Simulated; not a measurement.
What r²SCAN and HSE06 cost for ScSi11O23

The system is a supercell of composition ScSi11O23. A run at the HSE06 level (35 atoms, 1×1×1 shifted k mesh) took 40 s, on one NVIDIA H100 GPU and 5 threads of an AMD EPYC 7R13 (Zen 3).

Cell: 35 atoms, edges of 9.902, 9.902 and 5.443 Å, angles of 90°, 90° and 120°, 13.20 Å³ per atom. Single points with forces, populations and analysis of states, computed with an electronic-structure code. Settings: a 1×1×1 shifted k mesh; spin-polarised; symmetry off.

Method  Basis        Gap (eV)  Largest force (eV/Å)  Net moment (μB)  Wall time  Hardware
r²SCAN  PAW, 500 eV  2.46      0.464                 1.00             30 s       5 threads, AMD EPYC 7R13 (Zen 3)
HSE06   PAW, 420 eV  3.08      0.512                 1.00             40 s       1 × NVIDIA H100 + 5 threads, AMD EPYC 7R13 (Zen 3)

No ratio is drawn from the two times, since the runs differ in hardware and settings.

The HSE06 run was launched with:
    dft run in.yaml --threads 5 --pin off --max-ram 61750MiB --runs-dir r --events-out ev --progress --plain --backend cuda --devices 0, --max-vram 37GiB

Each time is the wall time of a single run on a shared host, where other jobs can slow it. Other jobs may have used the GPU too. The program was a development build of December 2026, and later builds may differ in speed. With spin, its times can include a search for a lower state. Gaps lie between the cell's highest filled and lowest empty level on the k mesh. The 1×1×1 mesh is coarse, and a denser one would cost more. Results belong to these settings; their convergence is not shown here.
